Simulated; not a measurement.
# What PBE and MP2 cost for AlBSiH6O

AlBSiH6O has 10 atoms, and is taken here as neutral and with spin multiplicity 1. A geometry optimisation at the MP2/def2-SVP level (94 basis functions) finished in 59 s, on 1 thread of an Arm Neoverse N1. Every run below took under five minutes.

Neighbour distances at the start include: Al–Si 2.42 Å, Al–O 1.83 Å, B–Si 2.07 Å, B–O 1.64 Å. Geometry optimisations, computed with an electronic-structure code. Settings: def2-SVP (94 functions).

| Method | Energy (hartree) | Correlation energy (hartree) | Dipole (D) | Wall time | Hardware |
| --- | --- | --- | --- | --- | --- |
| PBE-D4 | −634.95885 | – | 3.28 | 21 s | 1 thread, Intel Xeon Platinum 8259CL (Cascade Lake) |
| PBE0-D4 | −635.02365 | – | 3.46 | 27 s | 1 thread, Intel Xeon Platinum 8259CL (Cascade Lake) |
| MP2 | −634.10247 | −0.44959 | – | 59 s | 1 thread, Arm Neoverse N1 |

No ratio to PBE-D4 is drawn for PBE0-D4 or MP2, because of different hardware or possibly different numbers of steps.

The MP2 run was launched with `dft run input.yaml --threads 1 --pin off --max-ram 2560MiB --backend cpu --events-out ev --progress --plain --runs-dir out`.

Times are wall-clock times, each measured once on a host shared with other jobs, which makes it rough. The program was a development build of December 2026, and later builds may differ in speed. Unless noted, its times include a search for a lower state from other starts. The results hold for the settings shown, and need not be converged.
